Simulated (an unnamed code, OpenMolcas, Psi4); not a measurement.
# Timings for SiNH4O: PBE, CCSD(T) and more

SiNH4O has 7 atoms, and is taken here with a charge of −1 and with spin multiplicity 1. A run at the CCSD(T)/def2-TZVP level (123 basis functions) needed 12 s in the unnamed code, on 1 thread of an Arm Neoverse V2.

Neighbour distances include: Si–O 1.76 Å, Si–N 1.88 Å, Si–H 1.59 Å, O–H 0.97 Å. Single points, run with the unnamed code. Settings: def2-TZVP (123 functions). Hardware for each run: 1 thread of an Arm Neoverse V2.

| Method | Energy (hartree) | Correlation energy (hartree) | Wall time | Notes |
| --- | --- | --- | --- | --- |
| PBE | −421.69178 | – | 1.6 s |  |
| SVWN5 | −419.83579 | – | 0.91 s |  |
| r²SCAN | −421.89159 | – | 3.0 s |  |
| HF | −420.65848 | – | 0.72 s |  |
| B3LYP | −422.01583 | – | 1.9 s |  |
| PBE0-D4 | −421.72287 | – | 1.7 s |  |
| ωB97M-V | −421.92133 | – | 7.5 s |  |
| B2PLYP | −421.77037 | – | 3.9 s | 7 frozen orbitals |
| MP2 | −421.24440 | −0.58591 | 1.3 s | 7 frozen orbitals |
| RPA@PBE | −421.56246 | −0.94291 | 3.3 s | 7 frozen orbitals |
| CCSD(T) | −421.29291 | −0.63442 | 12 s | 7 frozen orbitals |

On like hardware and at like settings, B2PLYP took about 2.4 times as long as PBE, MP2 about 0.78 times and RPA@PBE about 2.0 times. A ratio under one can come from fewer iterations or a quieter host. No ratio to PBE is drawn for CCSD(T), since the runs differ in settings. MP2 gives 92 % of the correlation energy of CCSD(T).

Another geometry was used too. Neighbour distances include: Si–O 1.70 Å, Si–N 1.83 Å, Si–H 1.55 Å, O–H 0.96 Å. Single points, run with Psi4 1.11.

| Method | Basis | Energy (hartree) | Correlation energy (hartree) | HOMO–LUMO gap (eV) | Hardware | Notes |
| --- | --- | --- | --- | --- | --- | --- |
| PBE | 6-31G** (66 functions) | −421.57308 | – | 3.43 | 1 thread, Intel Xeon 6975P-C (Granite Rapids) | also forces |
| B3LYP | 6-31G* (54 functions) | −421.88500 | – | 4.90 | 1 thread, Intel Xeon 6975P-C (Granite Rapids) |  |
| MP2 | pcseg-2 (150 functions) | −421.24346 | −0.58600 | – | 1 thread, Intel Xeon Platinum 8375C (Ice Lake) | 7 frozen orbitals |
| MP3 | 6-31G* (57 functions) | −421.01621 | −0.46776 | – | 1 thread, Intel Xeon Platinum 8488C (Sapphire Rapids) | no frozen orbitals; density fitting; density fitting for correlation; Cartesian functions; also forces |

No ratio to PBE/6-31G** is drawn for B3LYP/6-31G*, MP2/pcseg-2 or MP3/6-31G*, since the runs differ in hardware or settings. The highest filled level lies above zero in at least one run, where the extra charge is then held only by the finite basis.

The geometry is the same as just above. Single points, run with OpenMolcas 26.06. Each run used 1 thread of an Arm Neoverse V1.

| Method | Basis | Energy (hartree) | Correlation energy (hartree) | HOMO–LUMO gap (eV) | Notes |
| --- | --- | --- | --- | --- | --- |
| PBE | 6-31G** (66 functions) | −421.57308 | – | 3.43 | also forces |
| HF | def2-SVP (66 functions) | −420.37938 | – | 10.52 | also forces |
| PBE0 | def2-SVP (66 functions) | −421.43405 | – | 5.15 | also forces |
| MP2 | pcseg-2 (150 functions) | −421.24346 | −0.58600 | – | 7 frozen orbitals |

The highest filled level lies above zero in at least one run, where the extra charge is then held only by the finite basis.

The CCSD(T)/def2-TZVP run was launched with `dft run in.yaml --threads 1 --pin off --max-ram 3480MiB --events-out events.jsonl --progress --plain --runs-dir runs`.

Times are wall-clock times, each measured once on a shared host, where other jobs can slow it. The unnamed code was a development build of December 2026, and later builds may differ in speed. Unless noted, its times include a search for a lower state from other starts. Results belong to these settings; their convergence is not shown here.
